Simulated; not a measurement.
# Timings for InSiPH5O: r²SCAN and PBE0

InSiPH5O has 9 atoms, and is taken here with a charge of +1 and with spin multiplicity 3, which need not be its ground state. A run at the PBE0/def2-TZVPD level (227 basis functions) took 33 s, on 2 threads of an Intel Xeon Platinum 8259CL (Cascade Lake). Every run below took under a minute.

Neighbour distances include: In–O 2.50 Å, Si–P 2.27 Å, Si–O 1.72 Å, P–H 1.42 Å. Single point, computed with an electronic-structure code. Settings: def2-TZVPD (227 functions); unrestricted; core potential. PBE0 took 33 s on 2 threads of an Intel Xeon Platinum 8259CL (Cascade Lake). Result: energy −898.64988 hartree.

Another geometry was used too. Neighbour distances include: In–O 2.42 Å, Si–P 2.23 Å, Si–O 1.73 Å, P–H 1.39 Å. Single point, run with an electronic-structure code. Settings: def2-SVP (101 functions); unrestricted; no search from other starts; core potential. r²SCAN-D4 took 5.1 s on 2 threads of an Intel Xeon Platinum 8259CL (Cascade Lake). Result: energy −898.61281 hartree.

The PBE0/def2-TZVPD run was launched with `dft run input.yaml --threads 2 --pin off --max-ram 4350MiB --events-out events.jsonl --progress --plain --runs-dir runs`.

Times are wall-clock times, each measured once on a shared host, where other jobs can slow it. The times of the program are those of a development build of December 2026. Unless noted, its times include a search for a lower state from other starts. The results hold for the settings shown, and need not be converged.
